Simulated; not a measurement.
# What PBE and r²SCAN cost for NiGe

The system is a crystal of composition NiGe. A run at the r²SCAN level (2 atoms, 14×14×16 k mesh) finished in 24 s, on 1 thread of an Arm Neoverse V1.

Starting cell: 2 atoms, space group P4/mmm, edges of 2.811, 2.811 and 3.808 Å, angles of 90°, 15.05 Å³ per atom. Relaxation of cell and atoms, computed with an electronic-structure code. Further output: populations. Settings: plane waves to 420 eV with PAW; a 7×7×5 k mesh; spin-polarised. PBE took 39 s on 1 thread of an Arm Neoverse V1. Result: relaxed volume 15.90 Å³/atom, no gap.

Another cell: 2 atoms, edges of 2.984, 2.984 and 2.962 Å, angles of 90°, 13.19 Å³ per atom. Single point with forces and stress, computed with an electronic-structure code. Settings: plane waves to 500 eV with PAW; a 14×14×16 k mesh; no spin polarisation. r²SCAN took 24 s on 1 thread of an Arm Neoverse V1. Result: no gap, pressure −5.7 GPa.

The r²SCAN run was launched with `dft run input.yaml --threads 1 --pin off --max-ram 2560MiB --backend cpu --events-out ev --progress --plain --runs-dir out`.

Each time is the wall time of a single run on a shared host, where other jobs can slow it. The times of the program are those of a development build of December 2026. Some runs may not have reached the lowest state. Results belong to these settings; their convergence is not shown here.
